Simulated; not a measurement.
Si2NH4F3 at 2 levels of theory: results, times and hardware

Si2NH4F3 (SMILES N[Si](F)(F)[SiH2]F) has 10 atoms, and is taken here as neutral and with spin multiplicity 1. A run at the r²SCAN-D4/def2-SVP level (112 basis functions) took 1.1 s, on 2 threads of an Intel Xeon 6975P-C (Granite Rapids). Every run below took under ten seconds.

Neighbour distances include: Si–Si 2.27 Å, Si–F 1.61 to 1.62 Å, Si–N 1.70 Å, Si–H 1.46 Å. Single points, run with an electronic-structure code. Hardware for each run: 2 threads of an Intel Xeon 6975P-C (Granite Rapids).

Method     Basis                     Energy (hartree)  HOMO–LUMO gap (eV)  Wall time  Notes
r²SCAN-D4  def2-SVP (112 functions)  −935.20369        5.31                1.1 s      no search from other starts
HF         STO-3G (42 functions)     −921.47424        –                   0.14 s

No cost ratio is given, since the runs differ in settings.

The r²SCAN-D4/def2-SVP run was launched with:
    dft run input.yaml --threads 2 --pin off --max-ram 4350MiB --events-out events.jsonl --progress --plain --runs-dir runs

Times are wall-clock times, each measured once on a host shared with other jobs, which makes it rough. The times of the program are those of a development build of December 2026. Unless noted, its times include a search for a lower state from other starts. The results hold for the settings shown, and need not be converged.
